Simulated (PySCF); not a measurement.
The cost of calculations on Er2S3

Er2S3 has 5 atoms, and is taken here as neutral and with spin multiplicity 1. A run at the CAM-B3LYP level (120 basis functions) finished in 12 s in PySCF, on 2 threads of an Intel Xeon Platinum 8488C (Sapphire Rapids), building on an earlier run.

Neighbour distances: Er–Er 4.55 Å, Er–S 2.31 to 2.55 Å. Single points with forces, run with PySCF 2.14.0. Settings: Er lcecp-1-SVP with ECP57, S def2-SVP (120 functions); density fitting; 11 f electrons in the core, outside the multiplicity; started from an earlier run. Each run used 2 threads of an Intel Xeon Platinum 8488C (Sapphire Rapids).

Method     Energy (hartree)  HOMO–LUMO gap (eV)  Dipole (D)  Wall time
BP86       −1271.09874       1.46                10.47       10 s
PBE        −1270.36525       1.35                10.46       11 s
HF         −1268.00812       6.90                14.48       5.3 s
CAM-B3LYP  −1270.79939       4.69                12.07       12 s

No ratio to PBE is drawn for CAM-B3LYP, because of a start from an earlier run.

The CAM-B3LYP run was launched with:
    OMP_NUM_THREADS=2 python run.py

Each time is the wall time of a single run on a host shared with other jobs, which makes it rough. Results belong to these settings; their convergence is not shown here.
